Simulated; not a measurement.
# Cs2Te3 at 2 levels of theory: results, times and hardware

The system is a crystal of composition Cs2Te3. A relaxation of cell and atoms at the r²SCAN level (10 atoms, 4×4×4 k mesh) finished in 2.3 min, on 4 threads of an Arm Neoverse V1. Every run below took under ten minutes.

Starting cell: 10 atoms, space group Cmc2_1, edges of 7.553, 7.553 and 8.766 Å, angles of 90°, 90° and 109.7°, 47.07 Å³ per atom. Relaxations of cell and atoms, computed with an electronic-structure code. Settings: a 4×4×4 k mesh; no spin polarisation.
- PBE (plane waves to 420 eV with PAW): 7.4 min on 1 thread of an Arm Neoverse V1; relaxed volume 47.37 Å³/atom, gap 0.56 eV
- r²SCAN (plane waves to 500 eV with PAW): 2.3 min on 4 threads of an Arm Neoverse V1; relaxed volume 47.07 Å³/atom, gap 0.82 eV

No ratio is drawn from the two times, since the runs differ in hardware and settings.

The r²SCAN run was launched with `dft run input.yaml --threads 4 --pin off --max-ram 8192MiB --backend cpu --events-out ev --progress --plain --runs-dir out`.

Times are wall-clock times, each measured once on a host shared with other jobs, which makes it rough. The times of the program are those of a development build of December 2026. Gaps are read on the k mesh, which can miss the band edges. Results belong to these settings; their convergence is not shown here.
